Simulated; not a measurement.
What LDA and r²SCAN cost for Ti7N8

The system is a supercell of composition Ti7N8. A run at the r²SCAN level (15 atoms, 4×4×4 k mesh) finished in 9.7 s, on 4 threads of an Intel Xeon 6975P-C (Granite Rapids). Every run below took under ten seconds.

Cell: 15 atoms, edges of 6.006 Å, angles of 60°, 10.21 Å³ per atom. Single points with forces, run with an electronic-structure code. Settings: a 4×4×4 k mesh; no spin polarisation. Each run used 4 threads of an Intel Xeon 6975P-C (Granite Rapids).

Method  Basis                         Gap (eV)  Largest force (eV/Å)  Wall time
LDA     PAW (an earlier set), 420 eV  none      0.254                 5.1 s
PBEsol  PAW (an earlier set), 420 eV  none      0.098                 5.0 s
r²SCAN  PAW (an earlier set), 500 eV  none      0.156                 9.7 s

No ratio to LDA is drawn for r²SCAN, since the runs differ in settings.

The r²SCAN run was launched with:
    dft run input.yaml --threads 4 --pin off --max-ram 9420MiB --backend cpu --events-out ev --progress --plain --runs-dir out

Times are wall-clock times, each measured once on a host shared with other jobs, which makes it rough. The program was a development build of December 2026, and later builds may differ in speed. Results belong to these settings; their convergence is not shown here.
